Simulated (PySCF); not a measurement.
# Si4Se6F4: results and run times by method

Si4Se6F4 has 14 atoms, and is taken here as neutral and with spin multiplicity 1. An NMR calculation at the PBE0/pcSseg-1 level (410 basis functions) needed 4.1 min in PySCF, on 2 threads of an Intel Xeon Platinum 8488C (Sapphire Rapids).

Neighbour distances: Si–Se 2.27 Å, Si–F 1.62 Å. NMR calculations, computed with PySCF 2.14.0 (with in-house routines). Settings: pcSseg-1 (410 functions); density fitting. Each run used 2 threads of an Intel Xeon Platinum 8488C (Sapphire Rapids).
- PBE0 (also field gradients, a triplet excitation and fields on a grid): 4.1 min; HOMO–LUMO gap 4.54 eV
- ωB97X-D: 4.7 min; HOMO–LUMO gap 8.06 eV

No ratio is drawn from the two times, since the runs differ in settings.

Times are wall-clock times, each measured once on a shared host, where other jobs can slow it. The results hold for the settings shown, and need not be converged.
